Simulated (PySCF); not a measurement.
# C5H12GeOS: results and run times by method

C5H12GeOS (SMILES O=S1CCCC[CH]1[GeH3]) has 20 atoms, and is taken here as neutral and with spin multiplicity 1. An NMR calculation at the B3LYP/pcSseg-1 level (227 basis functions) finished in 36 s in PySCF, on 1 thread of an Intel Xeon 6985P-C. Every run below took under a minute.

Neighbour distances include: Ge–C 1.97 Å, S–O 1.47 Å, C–S 1.84 Å, C–C 1.51 to 1.52 Å. NMR calculation, run with PySCF 2.14.0 (with in-house routines). Settings: pcSseg-1 (227 functions); density fitting; continuum solvent, benzene. B3LYP took 36 s on 1 thread of an Intel Xeon 6985P-C. Result: mean C shielding 147.6 ppm, mean H shielding 29.24 ppm, HOMO–LUMO gap 7.02 eV.

Another geometry was used too. Neighbour distances include: Ge–C 1.97 Å, S–O 1.48 Å, C–S 1.82 Å, C–C 1.52 to 1.53 Å. NMR calculation, run with PySCF 2.14.0 (with in-house routines). Settings: pcSseg-1 (227 functions); density fitting; continuum solvent, dimethylsulfoxide. HCTH407 took 29 s on 1 thread of an Intel Xeon 6985P-C. Result: mean C shielding 149.3 ppm, mean H shielding 28.92 ppm, HOMO–LUMO gap 5.24 eV.

Times are wall-clock times, each measured once on a host shared with other jobs, which makes it rough. Results belong to these settings; their convergence is not shown here.
